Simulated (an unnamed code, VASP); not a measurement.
# Li8BrCl7 at 2 levels of theory: results, times and hardware

The system is a periodic cell of composition Li8BrCl7. A run at the HSE06 level (64 atoms, 1×1×1 shifted k mesh) needed 19 s in the unnamed code, on one NVIDIA GB300 GPU and 8 threads of an Arm Neoverse V2.

Cell: 64 atoms, space group P1, edges of 10.225 Å, angles of 90°, 16.71 Å³ per atom. Single point with forces, populations and analysis of states, run with the unnamed code. Settings: plane waves to 420 eV with PAW; a 1×1×1 shifted k mesh; no spin polarisation; symmetry off. HSE06 took 19 s on one NVIDIA GB300 GPU and 8 threads of an Arm Neoverse V2. Result: gap 7.71 eV, largest force 0.008 eV/Å.

The cell is the same as above. Single point with forces and stress, run with VASP 6.6.1. Settings: plane waves to 880 eV with PAW (Br, Cl, Li_sv); a 1×1×1 shifted k mesh; no spin polarisation; symmetry off. PBEsol result: gap 6.23 eV, pressure 0.0 GPa, largest force 0.028 eV/Å.

The HSE06 run was launched with `dft run in.yaml --threads 8 --pin off --max-ram 118750MiB --runs-dir r --events-out ev --progress --plain --backend cuda --devices 0,`.

Each time is the wall time of a single run on a shared host, where other jobs can slow it. Other jobs may have used the GPU too. The times of the unnamed code are those of a development build of December 2026. Gaps are read on the k mesh, which can miss the band edges. Results belong to these settings; their convergence is not shown here.
